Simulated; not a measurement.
# CF2Si: results and run times by method

CF2Si (SMILES [C+]#[Si-](F)F) has 4 atoms, and is taken here as neutral and with spin multiplicity 3, which need not be its ground state. A run at the CCSD(T)/def2-TZVPP level (135 basis functions) needed 1.8 min, on 1 thread of an Intel Xeon Platinum 8488C (Sapphire Rapids). Every run below took under five minutes.

Neighbour distances: Si–F 1.61 Å, Si–C 1.83 Å. Single points, run with an electronic-structure code. Settings: unrestricted. Hardware for each run: 1 thread of an Intel Xeon Platinum 8488C (Sapphire Rapids).

| Method | Basis | Energy (hartree) | Correlation energy (hartree) | Dipole (D) | Wall time | Notes |
| --- | --- | --- | --- | --- | --- | --- |
| PBE0 | def2-TZVPD (160 functions) | −526.95118 | – | 1.56 | 7.8 s | also forces |
| CCSD(T) | def2-TZVPP (135 functions) | −526.48409 | −0.74668 | – | 1.8 min | 8 frozen orbitals |

No cost ratio is given, since the runs differ in settings.

The CCSD(T)/def2-TZVPP run was launched with `dft run input.yaml --threads 1 --pin off --max-ram 2610MiB --events-out events.jsonl --progress --plain --runs-dir runs`.

Times are wall-clock times, each measured once on a shared host, where other jobs can slow it. The program was a development build of December 2026, and later builds may differ in speed. Unless noted, its times include a search for a lower state from other starts. The results hold for the settings shown, and need not be converged.
